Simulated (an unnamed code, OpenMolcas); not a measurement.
# CH3Te at 2 levels of theory: results, times and hardware

CH3Te (SMILES C[Te]) has 5 atoms, and is taken here as neutral and with spin multiplicity 4, which need not be its ground state. A run at the PBE0/def2-TZVPD level (123 basis functions) took 7.5 s in the unnamed code, on 2 threads of an AMD EPYC (Zen 3).

Neighbour distances: C–Te 2.15 Å, C–H 1.09 Å. Single point, computed with the unnamed code. Settings: def2-TZVPD (123 functions); unrestricted; core potential. PBE0 took 7.5 s on 2 threads of an AMD EPYC (Zen 3). Result: energy −307.75612 hartree.

Another geometry was used too. Neighbour distances: C–Te 2.14 Å, C–H 1.09 Å. Single point with forces, run with OpenMolcas 26.06. Settings: def2-SVPD (79 functions); unrestricted; core potential; HF. Result: energy −306.44631 hartree, dipole 0.83 D.

The PBE0/def2-TZVPD run was launched with `dft run input.yaml --threads 2 --pin off --max-ram 4350MiB --events-out events.jsonl --progress --plain --runs-dir runs`.

Times are wall-clock times, each measured once on a host shared with other jobs, which makes it rough. The unnamed code was a development build of December 2026, and later builds may differ in speed. Unless noted, its times include a search for a lower state from other starts. Results belong to these settings; their convergence is not shown here.
